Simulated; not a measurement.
# How long does r²SCAN take for AgZnSiH3S?

AgZnSiH3S has 7 atoms, and is taken here as neutral and with spin multiplicity 1. A run at the r²SCAN-D4/def2-SVP level (113 basis functions) took 3.3 s, on 2 threads of an Arm Neoverse V1. Every run below took under ten seconds.

Neighbour distances include: Ag–Zn 2.57 Å, Ag–S 2.79 Å, Ag–Si 2.42 Å, Si–S 2.02 Å. No bond of normal length joins AgZnSiHS, H and H, which come within 0.81 Å. Single points, run with an electronic-structure code. Each run used 2 threads of an Arm Neoverse V1.
- r²SCAN-D4 (def2-SVP, 113 functions; no search from other starts; core potential): 3.3 s; energy −2615.31892 hartree
- HF (STO-3G, 66 functions): 8.1 s; energy −7584.25208 hartree

No ratio is drawn from the two times, since the runs differ in settings.

The r²SCAN-D4/def2-SVP run was launched with `dft run input.yaml --threads 2 --pin off --max-ram 4350MiB --events-out events.jsonl --progress --plain --runs-dir runs`.

Times are wall-clock times, each measured once on a host shared with other jobs, which makes it rough. The times of the program are those of a development build of December 2026. Unless noted, its times include a search for a lower state from other starts. Results belong to these settings; their convergence is not shown here.
